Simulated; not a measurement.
C10H20CoN2O4 at 6 levels of theory: results, times and hardware

C10H20CoN2O4 has 37 atoms, and is taken here with a charge of +2 and with spin multiplicity 2. A run at the PBE0-D4/def2-TZVP level (661 basis functions) needed 12 s, on one NVIDIA H100 GPU and 2 threads of an AMD EPYC 7R13 (Zen 3).

Neighbour distances include: Co–O 1.88 Å, Co–N 1.95 Å, C–O 1.28 Å, C–C 1.41 to 1.50 Å. Single points, computed with an electronic-structure code. Settings: def2-TZVP (661 functions); unrestricted; no search from other starts; density fitting. Hardware for each run: one NVIDIA H100 GPU and 2 threads of an AMD EPYC 7R13 (Zen 3).

Method      Energy (hartree)  Wall time  Notes
PBE-D4      −2185.03895       7.0 s      started from an earlier run
r²SCAN-D4   −2185.75901       11 s       started from an earlier run
HF          −2179.87567       15 s       started from an earlier run
PBE0-D4     −2185.01496       12 s
r²SCANh-D4  −2185.66896       13 s       started from an earlier run
ωB97M-V     −2185.73548       30 s       started from an earlier run

No ratio to PBE-D4 is drawn for the higher levels, because of different settings or a start from an earlier run. ⟨S²⟩ of the unrestricted determinant reaches 1.32, against 0.75 for a pure spin state.

The PBE0-D4 run was launched with:
    dft run in.yaml --threads 2 --pin off --events-out ev --progress --plain --max-ram 22528MiB --backend cuda --devices 0, --max-vram 18GiB

Each time is the wall time of a single run on a shared host, where other jobs can slow it. Other jobs may have used the GPU too. The times of the program are those of a development build of December 2026. The results hold for the settings shown, and need not be converged.
